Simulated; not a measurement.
What LDA and CCSD(T) cost for CH5BOSi

CH5BOSi (SMILES B1CO[SiH2]1) has 9 atoms, and is taken here as neutral and with spin multiplicity 1. A run at the CCSD(T)/def2-TZVPP level (205 basis functions) took 62 s, on 2 threads of an Arm Neoverse V1.

Neighbour distances include: Si–O 1.68 Å, B–Si 2.01 Å, C–O 1.45 Å, B–C 1.57 Å. Single points, run with an electronic-structure code. Hardware for each run: 2 threads of an Arm Neoverse V1.

Method     Basis                       Energy (hartree)  Correlation energy (hartree)  HOMO–LUMO gap (eV)  Dipole (D)  Wall time  Notes
LDA        def2-TZVPP (205 functions)  −428.33580        –                             3.05                –           1.3 s
revPBE-D4  def2-TZVPP (205 functions)  −430.62152        –                             3.26                –           2.1 s
B97M-V     def2-TZVPP (205 functions)  −430.62438        –                             3.73                –           11 s
r²SCAN-D4  def2-TZVPP (205 functions)  −430.60145        –                             3.75                1.48        5.5 s      also forces
BHLYP-D4   def2-TZVPP (205 functions)  −430.64271        –                             7.58                –           2.9 s
HSE06-D4   def2-TZVPP (205 functions)  −430.40891        –                             4.59                –           3.3 s
PBE0-D4    def2-TZVPP (205 functions)  −430.42370        –                             5.37                –           3.0 s
B2PLYP     def2-TZVPP (205 functions)  −430.47316        –                             –                   –           6.0 s      8 frozen orbitals
MP2        def2-QZVPP (391 functions)  −429.96931        −0.65949                      –                   –           21 s       8 frozen orbitals
RPA@PBE    def2-TZVPP (205 functions)  −430.29324        −1.04917                      –                   –           6.5 s      8 frozen orbitals
CCSD(T)    def2-TZVPP (205 functions)  −429.97309        −0.67901                      –                   –           62 s       8 frozen orbitals

At the same numerical settings on the same kind of machine, B2PLYP/def2-TZVPP took about 4.6 times as long as LDA/def2-TZVPP, RPA@PBE/def2-TZVPP about 5.0 times and CCSD(T)/def2-TZVPP about 48 times. No ratio to LDA/def2-TZVPP is drawn for r²SCAN-D4/def2-TZVPP or MP2/def2-QZVPP, since the runs differ in settings.

The CCSD(T)/def2-TZVPP run was launched with:
    dft run in.yaml --threads 2 --pin off --events-out ev --progress --plain --max-ram 4352MiB

Each time is the wall time of a single run on a shared host, where other jobs can slow it. The program was a development build of December 2026, and later builds may differ in speed. Unless noted, its times include a search for a lower state from other starts. Results belong to these settings; their convergence is not shown here.
